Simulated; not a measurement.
# TiH2O2IF: results and run times by method

TiH2O2IF (SMILES [OH][Ti]([OH])([F])[I]) has 7 atoms, and is taken here as neutral and with spin multiplicity 3, which need not be its ground state. A run at the r²SCAN50-D4/def2-mTZVP level (142 basis functions) finished in 47 s, on 4 threads of an Arm Neoverse V2. Every run below took under a minute.

Neighbour distances: Ti–I 2.47 Å, Ti–F 1.61 Å, Ti–O 1.65 to 1.81 Å, O–H 1.00 to 1.04 Å. The geometry need not be a minimum. Single point with forces, computed with an electronic-structure code. Settings: def2-SVP (109 functions); unrestricted; core potential. r²SCAN0 took 16 s on 4 threads of an Arm Neoverse V2. Result: energy −1398.28550 hartree, dipole 2.49 D.

Another geometry was used too. Neighbour distances include: Ti–I 2.99 Å, Ti–F 1.71 Å, Ti–O 1.64 to 1.82 Å, Ti–H 2.16 Å. The geometry need not be a minimum. Single point with forces, computed with an electronic-structure code. Settings: def2-mTZVP (142 functions); unrestricted; core potential. r²SCAN50-D4 took 47 s on 4 threads of an Arm Neoverse V2. Result: energy −1398.31810 hartree, dipole 2.14 D.

The r²SCAN50-D4/def2-mTZVP run was launched with `dft run in.yaml --threads 4 --pin off --events-out ev --progress --plain --max-ram 10444MiB`.

Times are wall-clock times, each measured once on a host shared with other jobs, which makes it rough. The times of the program are those of a development build of December 2026. Unless noted, its times include a search for a lower state from other starts. The results hold for the settings shown, and need not be converged.
